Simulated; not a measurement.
# Si12 at 7 levels of theory: results, times and hardware

Si12 has 12 atoms, and is taken here with a charge of −1 and with spin multiplicity 2. A run at the RPA@PBE/def2-SVPD level (288 basis functions) finished in 60 s, on 4 threads of an Intel Xeon at 2.5 GHz, building on an earlier run.

Neighbour distances: Si–Si 2.21 to 2.65 Å. Single points, run with an electronic-structure code. Settings: unrestricted; no search from other starts. Each run used 4 threads of an Intel Xeon at 2.5 GHz.

| Method | Basis | Energy (hartree) | Correlation energy (hartree) | Wall time | Notes |
| --- | --- | --- | --- | --- | --- |
| PBE-D4 | def2-SVPD (288 functions) | −3471.25799 | – | 45 s | started from an earlier run |
| r²SCAN-D4 | def2-SVP (216 functions) | −3472.60200 | – | 76 s | started from an earlier run |
| HF | 6-31G (156 functions) | −3466.44877 | – | 42 s |  |
| B3LYP-D4 | 6-31G (156 functions) | −3473.71440 | – | 32 s |  |
| PBE0-D4 | def2-SVPD (288 functions) | −3471.52949 | – | 1.8 min | started from an earlier run |
| MP2 | def2-SVPD (288 functions) | −3467.19814 | −1.26781 | 2.2 min | 60 frozen orbitals; started from an earlier run |
| RPA@PBE | def2-SVPD (288 functions) | −3467.77760 | −1.96335 | 60 s | 60 frozen orbitals; started from an earlier run |

On like hardware and at like settings, B3LYP-D4/6-31G took about 0.77 times as long as HF/6-31G. A ratio under one can come from fewer iterations or a quieter host. No ratio to HF/6-31G is drawn for PBE0-D4/def2-SVPD, MP2/def2-SVPD or RPA@PBE/def2-SVPD, since the runs differ in settings.

The RPA@PBE/def2-SVPD run was launched with `dft run in.yaml --threads 4 --pin off --events-out ev --progress --plain --max-ram 6963MiB`.

Times are wall-clock times, each measured once on a host shared with other jobs, which makes it rough. The times of the program are those of a development build of December 2026. Results belong to these settings; their convergence is not shown here.
